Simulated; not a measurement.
# Ca33F63 at 2 levels of theory: results, times and hardware

The system is a supercell of composition Ca33F63 with a charge of +3 per cell. A run at the HSE06 level (96 atoms, 1×1×1 shifted k mesh) needed 51 s, on one NVIDIA GB300 GPU and 8 threads of an Arm Neoverse V2. Every run below took under a minute.

Cell: 96 atoms, edges of 10.843 Å, angles of 90°, 13.28 Å³ per atom. Single point with forces, populations and analysis of states, run with an electronic-structure code. Settings: plane waves to 420 eV with PAW; a 1×1×1 shifted k mesh; no spin polarisation; symmetry off. HSE06 took 51 s on one NVIDIA GB300 GPU and 8 threads of an Arm Neoverse V2. Result: gap 9.64 eV, largest force 0.032 eV/Å.

Starting cell: 96 atoms, edges of 10.843 Å, angles of 90°, 13.28 Å³ per atom. Its atoms' positions may differ from those above. Relaxation of the atoms, run with an electronic-structure code. Further output: populations. Settings: plane waves to 420 eV with PAW; a 1×1×1 shifted k mesh; no spin polarisation; symmetry off. PBEsol took 9.7 s on one NVIDIA GB300 GPU and 8 threads of an Arm Neoverse V2. Result: gap 7.43 eV.

The HSE06 run was launched with `dft run in.yaml --threads 8 --pin off --max-ram 118750MiB --runs-dir r --events-out ev --progress --plain --backend cuda --devices 0,`.

Each time is the wall time of a single run on a shared host, where other jobs can slow it. Other jobs may have used the GPU too. The times of the program are those of a development build of December 2026. Gaps lie between the cell's highest filled and lowest empty level on the k mesh. Results belong to these settings; their convergence is not shown here.
